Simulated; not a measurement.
AlO2: results and run times by method

AlO2 (SMILES [O]=[Al-]=[O]) has 3 atoms, and is taken here with a charge of −1 and with spin multiplicity 1. A geometry optimisation at the MP2/def2-TZVPPD level (128 basis functions) took 25 s, on 2 threads of an Intel Xeon at 2.5 GHz (Skylake/Cascade Lake).

Neighbour distances at the start: Al–O 1.63 Å. Geometry optimisations, computed with an electronic-structure code. Settings: def2-TZVPPD (128 functions). Each one ran with 2 threads of an Intel Xeon at 2.5 GHz (Skylake/Cascade Lake).

Method     Energy (hartree)  Correlation energy (hartree)  Wall time  Notes
PBE-D4     −392.76472        –                             10 s
r²SCAN-D4  −392.94508        –                             13 s
B3LYP-D4   −393.07110        –                             13 s
B2PLYP     −392.84723        –                             44 s       7 frozen orbitals
MP2        −392.34838        −0.59277                      25 s       7 frozen orbitals

No ratio to PBE-D4 is drawn for the higher levels, because of different settings or possibly different numbers of steps.

The MP2 run was launched with:
    dft run input.yaml --threads 2 --pin off --max-ram 5120MiB --backend cpu --events-out ev --progress --plain --runs-dir out

Times are wall-clock times, each measured once on a shared host, where other jobs can slow it. The program was a development build of December 2026, and later builds may differ in speed. Unless noted, its times include a search for a lower state from other starts. Results belong to these settings; their convergence is not shown here.
